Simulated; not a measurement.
# The cost of calculations on Ca2AgSi3

The system is a crystal of composition Ca2AgSi3. A run at the r²SCAN level (6 atoms, 12×12×4 k mesh) needed 59 s, on 1 thread of an Arm Neoverse V1.

Starting cell: 6 atoms, space group P-6m2, edges of 4.134, 4.134 and 9.212 Å, angles of 90°, 90° and 120°, 22.72 Å³ per atom. Relaxation of cell and atoms, computed with an electronic-structure code. Settings: plane waves to 420 eV with PAW; a 5×5×2 k mesh; no spin polarisation. PBE took 25 s on 1 thread of an Arm Neoverse V1. Result: relaxed volume 22.00 Å³/atom, no gap.

Another cell: 6 atoms, space group P-6m2, edges of 4.194, 4.194 and 8.677 Å, angles of 90°, 90° and 120°, 22.03 Å³ per atom. Single point with forces and stress, computed with an electronic-structure code. Settings: plane waves to 500 eV with PAW; a 12×12×4 k mesh; no spin polarisation. r²SCAN took 59 s on 1 thread of an Arm Neoverse V1. Result: no gap, pressure −1.0 GPa, largest force 0.088 eV/Å.

The r²SCAN run was launched with `dft run input.yaml --threads 1 --pin off --max-ram 2560MiB --backend cpu --events-out ev --progress --plain --runs-dir out`.

Each time is the wall time of a single run on a host shared with other jobs, which makes it rough. The program was a development build of December 2026, and later builds may differ in speed. The results hold for the settings shown, and need not be converged.
